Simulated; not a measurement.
# Timings for CH9BSi2: MP2 and CCSD(T)

CH9BSi2 has 13 atoms, and is taken here as neutral and with spin multiplicity 1. A run at the CCSD(T)/def2-SVP level (109 basis functions) needed 9.0 s, on 2 threads of an Intel Xeon at 2.5 GHz (Skylake/Cascade Lake). Every run below took under a minute.

Neighbour distances include: Si–Si 2.63 Å, Si–C 1.87 to 1.93 Å, B–Si 2.05 to 2.29 Å, Si–H 1.50 to 1.67 Å. Single points, run with an electronic-structure code. Each run used 2 threads of an Intel Xeon at 2.5 GHz (Skylake/Cascade Lake).
- MP2 (def2-TZVPP, 272 functions; 12 frozen orbitals): 12 s; energy −646.21062 hartree, correlation energy −0.56554 hartree
- CCSD(T) (def2-SVP, 109 functions; 12 frozen orbitals): 9.0 s; energy −645.91118 hartree, correlation energy −0.54463 hartree

No ratio is drawn from the two times, since the runs differ in settings.

The CCSD(T)/def2-SVP run was launched with `dft run input.yaml --threads 2 --pin off --max-ram 4350MiB --events-out events.jsonl --progress --plain --runs-dir runs`.

Each time is the wall time of a single run on a host shared with other jobs, which makes it rough. The program was a development build of December 2026, and later builds may differ in speed. Unless noted, its times include a search for a lower state from other starts. Results belong to these settings; their convergence is not shown here.
